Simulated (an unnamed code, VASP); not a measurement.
# RhBiS: results and run times by method

The system is a crystal of composition RhBiS. A relaxation of cell and atoms at the r²SCAN+rVV10 level (12 atoms, 4×4×4 k mesh) finished in 2.0 h in VASP, with 1 MPI rank on an Intel Xeon.

Starting cell: 12 atoms, space group P2_13, edges of 6.118 Å, angles of 90°, 19.08 Å³ per atom. Relaxation of cell and atoms, run with VASP 6.6.1. Settings: plane waves to 550 eV with PAW (Bi_d, Rh_pv, S); a 4×4×4 k mesh; no spin polarisation. r²SCAN+rVV10 took 2.0 h with 1 MPI rank on an Intel Xeon. Result: relaxed volume 19.50 Å³/atom, gap 0.78 eV.

The time of r²SCAN+rVV10 includes a first relaxation with PBE, which took 24 min.

Starting cell: 12 atoms, space group P2_13, edges of 6.222 Å, angles of 90°, 20.07 Å³ per atom. Relaxation of cell and atoms, run with the unnamed code. Settings: plane waves to 420 eV with PAW; a 6×6×6 k mesh; no spin polarisation. PBE result: relaxed volume 19.99 Å³/atom, gap 0.39 eV.

Each step of the r²SCAN+rVV10 run was launched with `mpirun -np 1 vasp_std > vasp.out`.

Times are wall-clock times, each measured once on a host shared with other jobs, which makes it rough. Gaps are read on the k mesh, which can miss the band edges. The results hold for the settings shown, and need not be converged.
